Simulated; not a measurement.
Timings for Si3S5: PBE, CCSD(T) and more

Si3S5 has 8 atoms, and is taken here as neutral and with spin multiplicity 1. A run at the CCSD(T)/def2-SVP level (144 basis functions) needed 15 s, on 4 threads of an Arm Neoverse V2, building on an earlier run. Every run below took under a minute.

Neighbour distances: Si–S 1.97 to 2.31 Å, Si–Si 2.67 Å. Single points, computed with an electronic-structure code. Settings: no search from other starts; started from an earlier run. Each run used 4 threads of an Arm Neoverse V2.

Method      Basis                      Energy (hartree)  Correlation energy (hartree)  HOMO–LUMO gap (eV)  Dipole (D)  Wall time  Notes
PBE-D4      def2-TZVP (296 functions)  −2858.49844       –                             1.34                5.14        6.5 s      also forces
r²SCAN-D4   def2-TZVP (296 functions)  −2859.54554       –                             1.54                –           13 s
HSE06-D4    def2-TZVP (296 functions)  −2858.65868       –                             2.13                –           12 s
PBE0-D4     def2-TZVP (296 functions)  −2858.71300       –                             2.87                –           15 s
r²SCANh-D4  def2-TZVP (296 functions)  −2859.52646       –                             2.12                –           18 s
B2PLYP      def2-TZVP (296 functions)  −2858.74294       –                             –                   –           17 s       40 frozen orbitals
MP2         def2-TZVP (296 functions)  −2855.87243       −1.16304                      –                   –           9.0 s      40 frozen orbitals
CCSD(T)     def2-SVP (144 functions)   −2854.69822       −0.99750                      –                   –           15 s       40 frozen orbitals

No ratio to PBE-D4/def2-TZVP is drawn for the higher levels, since the runs differ in settings.

The CCSD(T)/def2-SVP run was launched with:
    dft run in.yaml --threads 4 --pin off --events-out ev --progress --plain --max-ram 4787MiB

Times are wall-clock times, each measured once on a host shared with other jobs, which makes it rough. The program was a development build of December 2026, and later builds may differ in speed. The results hold for the settings shown, and need not be converged.
